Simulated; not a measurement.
# The cost of calculations on GaBHOF

GaBHOF (SMILES FB[O][Ga]) has 5 atoms, and is taken here as neutral and with spin multiplicity 1. A run at the CCSD(T)/def2-TZVPP level (155 basis functions) needed 81 s, on 1 thread of an Arm Neoverse V1.

Neighbour distances: Ga–O 1.82 Å, B–F 1.34 Å, B–O 1.34 Å, B–H 1.21 Å. Single points, run with an electronic-structure code. Each one ran with 1 thread of an Arm Neoverse V1.

| Method | Basis | Energy (hartree) | Correlation energy (hartree) | HOMO–LUMO gap (eV) | Dipole (D) | Wall time | Notes |
| --- | --- | --- | --- | --- | --- | --- | --- |
| PBE0 | def2-TZVPD (180 functions) | −2125.14085 | – | 6.29 | 2.68 | 8.7 s | also forces |
| CCSD(T) | def2-TZVPP (155 functions) | −2123.87289 | −0.80755 | – | – | 81 s | 12 frozen orbitals |

No ratio is drawn from the two times, since the runs differ in settings.

Another geometry was used too. Neighbour distances: Ga–O 1.79 Å, B–F 1.34 Å, B–O 1.32 Å, B–H 1.18 Å. Single point, run with an electronic-structure code. Settings: def2-SVP (79 functions); no search from other starts. r²SCAN-D4 took 1.9 s on 1 thread of an Arm Neoverse V1. Result: energy −2125.01020 hartree.

The CCSD(T)/def2-TZVPP run was launched with `dft run input.yaml --threads 1 --pin off --max-ram 2610MiB --events-out events.jsonl --progress --plain --runs-dir runs`.

Each time is the wall time of a single run on a shared host, where other jobs can slow it. The times of the program are those of a development build of December 2026. Unless noted, its times include a search for a lower state from other starts. The results hold for the settings shown, and need not be converged.
